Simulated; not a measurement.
# The cost of calculations on CH5ISn2

CH5ISn2 has 9 atoms, and is taken here as neutral and with spin multiplicity 1. A run at the CCSD(T)/def2-SVP level (117 basis functions) finished in 45 s, on 2 threads of an Arm Neoverse V1. Every run below took under a minute.

Neighbour distances include: Sn–I 2.93 to 3.05 Å, Sn–Sn 2.92 Å, Sn–C 2.24 Å, Sn–H 1.75 Å. Single points, run with an electronic-structure code. Settings: core potential. Each one ran with 2 threads of an Arm Neoverse V1.

| Method | Basis | Energy (hartree) | Correlation energy (hartree) | Wall time | Notes |
| --- | --- | --- | --- | --- | --- |
| MP2 | def2-TZVPP (251 functions) | −765.52449 | −1.32486 | 14 s | 13 frozen orbitals |
| CCSD(T) | def2-SVP (117 functions) | −764.67328 | −0.54341 | 45 s | 13 frozen orbitals |

No cost ratio is given, since the runs differ in settings.

Another geometry was used too. Neighbour distances include: Sn–I 2.80 to 2.98 Å, Sn–Sn 3.08 Å, Sn–C 2.24 Å, Sn–H 1.74 Å. Single point, computed with an electronic-structure code. Settings: def2-SVP (117 functions); no search from other starts; core potential. r²SCAN-D4 took 3.3 s on 2 threads of an Arm Neoverse V1. Result: energy −767.66406 hartree.

The CCSD(T)/def2-SVP run was launched with `dft run input.yaml --threads 2 --pin off --max-ram 4350MiB --events-out events.jsonl --progress --plain --runs-dir runs`.

Each time is the wall time of a single run on a host shared with other jobs, which makes it rough. The program was a development build of December 2026, and later builds may differ in speed. Unless noted, its times include a search for a lower state from other starts. Results belong to these settings; their convergence is not shown here.
